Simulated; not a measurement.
# How long does HSE06 take for Li2Si16N24?

The system is a supercell of composition Li2Si16N24. A run at the HSE06 level (42 atoms, 1×1×1 shifted k mesh) needed 11 s, on one NVIDIA H100 GPU and 4 threads of an AMD EPYC 7R13 (Zen 3). Every run below took under a minute.

Cell: 42 atoms, edges of 7.625, 7.625 and 8.731 Å, angles of 90°, 90° and 120°, 10.47 Å³ per atom. Single point with forces, populations and analysis of states, computed with an electronic-structure code. Settings: plane waves to 420 eV with PAW; a 1×1×1 shifted k mesh; no spin polarisation; symmetry off. HSE06 took 11 s on one NVIDIA H100 GPU and 4 threads of an AMD EPYC 7R13 (Zen 3). Result: gap 0.50 eV, largest force 0.332 eV/Å.

At one k point in this cell, the results of HSE06 may be off.

Starting cell: 42 atoms, edges of 7.625, 7.625 and 8.731 Å, angles of 90°, 90° and 120°, 10.47 Å³ per atom. Its atoms' positions may differ from those above. Relaxation of the atoms, run with an electronic-structure code. Further output: populations and fields on a grid. Settings: plane waves to 420 eV with PAW; a 1×1×1 shifted k mesh; no spin polarisation; symmetry off. PBEsol took 25 s on one NVIDIA H100 GPU and 4 threads of an AMD EPYC 7R13 (Zen 3). Result: gap 0.24 eV.

The HSE06 run was launched with `dft run in.yaml --threads 4 --pin off --max-ram 58900MiB --runs-dir r --events-out ev --progress --plain --backend cuda --devices 0, --max-vram 37GiB`.

Each time is the wall time of a single run on a shared host, where other jobs can slow it. Other jobs may have used the GPU too. The times of the program are those of a development build of December 2026. Gaps lie between the cell's highest filled and lowest empty level on the k mesh. The 1×1×1 mesh is coarse, and a denser one would cost more. Results belong to these settings; their convergence is not shown here.
